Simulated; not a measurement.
# Mg2Al: results and run times by method

Mg2Al has 3 atoms, and is taken here as neutral and with spin multiplicity 2. A run at the CCSD(T)/def2-TZVPP level (106 basis functions) took 6.5 s, on 4 threads of an AMD EPYC 7B13 (Zen 3), building on an earlier run.

Neighbour distances: Mg–Al 2.73 Å, Mg–Mg 3.09 Å. Single points, run with an electronic-structure code. Settings: unrestricted; no search from other starts; started from an earlier run. Hardware for each run: 4 threads of an AMD EPYC 7B13 (Zen 3).

| Method | Basis | Energy (hartree) | Correlation energy (hartree) | Wall time | Notes |
| --- | --- | --- | --- | --- | --- |
| BLYP-D4 | def2-TZVP (101 functions) | −642.57034 | – | 0.95 s |  |
| PBE-D4 | def2-TZVP (101 functions) | −642.17448 | – | 0.95 s |  |
| r²SCAN-D4 | def2-TZVP (101 functions) | −642.45982 | – | 4.1 s |  |
| CAM-B3LYP-D4 | def2-TZVP (101 functions) | −642.53267 | – | 2.7 s |  |
| r²SCAN0-D4 | def2-TZVP (101 functions) | −642.44281 | – | 5.5 s |  |
| ωB97M-V | def2-TZVP (101 functions) | −642.49916 | – | 8.0 s |  |
| MP2 | def2-TZVP (101 functions) | −641.52032 | −0.42570 | 0.90 s | 7 frozen orbitals |
| RPA@PBE | def2-TZVP (101 functions) | −641.80017 | −0.73750 | 1.4 s | 7 frozen orbitals |
| CCSD(T) | def2-TZVPP (106 functions) | −641.58175 | −0.48710 | 6.5 s | 7 frozen orbitals |

No ratio to PBE-D4/def2-TZVP is drawn for the higher levels, because of different settings or a start from an earlier run. ⟨S²⟩ of the unrestricted determinant reaches 1.70, against 0.75 for a pure spin state. The T1 diagnostic reaches 0.069, so coupled cluster is less dependable here than usual.

The CCSD(T)/def2-TZVPP run was launched with `dft run in.yaml --threads 4 --pin off --events-out ev --progress --plain --max-ram 3916MiB`.

Times are wall-clock times, each measured once on a host shared with other jobs, which makes it rough. The program was a development build of December 2026, and later builds may differ in speed. The results hold for the settings shown, and need not be converged.
